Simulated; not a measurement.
Timings for ZrSi2O6: PBE and r²SCAN

The system is a crystal of composition ZrSi2O6. A run at the r²SCAN level (9 atoms, 6×6×4 k mesh) needed 4.9 min, on 1 thread of an Intel Xeon at 2.7 GHz. Every run below took under ten minutes.

Cell: 9 atoms, space group C2, edges of 5.580, 5.580 and 5.898 Å, angles of 91.6°, 91.6° and 53.3°, 16.36 Å³ per atom. Single points, computed with an electronic-structure code. Settings: a 6×6×4 k mesh; no spin polarisation. Hardware for each run: 1 thread of an Intel Xeon at 2.7 GHz.

Method  Basis        Gap (eV)  Pressure (GPa)  Largest force (eV/Å)  Wall time  Notes
PBE     PAW, 420 eV  5.16      –               –                     29 s       started from an earlier run; also analysis of states
r²SCAN  PAW, 500 eV  5.70      −3.5            0.389                 4.9 min    also forces, stress, bands on a path, DOS, Bader charges, populations and fields on a grid

No cost ratio is given, since the runs differ in settings.

The r²SCAN run was launched with:
    dft run input.yaml --threads 1 --pin off --max-ram 2560MiB --backend cpu --events-out ev --progress --plain --runs-dir out

Each time is the wall time of a single run on a host shared with other jobs, which makes it rough. The program was a development build of December 2026, and later builds may differ in speed. Gaps are read on the k mesh, which can miss the band edges. The results hold for the settings shown, and need not be converged.
